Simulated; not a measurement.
# Ga36PN35: results and run times by method

The system is a supercell of composition Ga36PN35 with a charge of −1 per cell. A run at the HSE06 level (72 atoms, 1×1×1 shifted k mesh) needed 72 s, on one NVIDIA H100 GPU and 4 threads of an AMD EPYC 7R13 (Zen 3), building on an earlier run.

Cell: 72 atoms, edges of 9.656, 9.656 and 10.487 Å, angles of 90°, 90° and 120°, 11.76 Å³ per atom. Single points with forces, computed with an electronic-structure code. Settings: spin-polarised; total moment held. Hardware for each run: one NVIDIA H100 GPU and 4 threads of an AMD EPYC 7R13 (Zen 3).

| Method | Basis | k mesh | Gap (eV) | Largest force (eV/Å) | Net moment (μB) | Wall time | Notes |
| --- | --- | --- | --- | --- | --- | --- | --- |
| PBE | PAW (an earlier set), 420 eV | 2×2×2 shifted | none | 0.042 | 1.00 | 23 s | started from an earlier run; also populations, field gradients and analysis of states |
| r²SCAN | PAW (an earlier set), 500 eV | 2×2×2 shifted | none | 0.086 | 1.00 | 13 s |  |
| HSE06 | PAW (an earlier set), 420 eV | 1×1×1 shifted | 0.33 | 0.106 | 1.00 | 72 s | started from an earlier run; also populations, field gradients and analysis of states |

No ratio to PBE is drawn for r²SCAN or HSE06, since the runs differ in settings. At one k point in this cell, the results of HSE06 may be off.

Times are wall-clock times, each measured once on a shared host, where other jobs can slow it. Other jobs may have used the GPU too. The program was a development build of December 2026, and later builds may differ in speed. With spin, its times can include a search for a lower state. Gaps lie between the cell's highest filled and lowest empty level on the k mesh. The 1×1×1 mesh is coarse, and a denser one would cost more. Results belong to these settings; their convergence is not shown here.
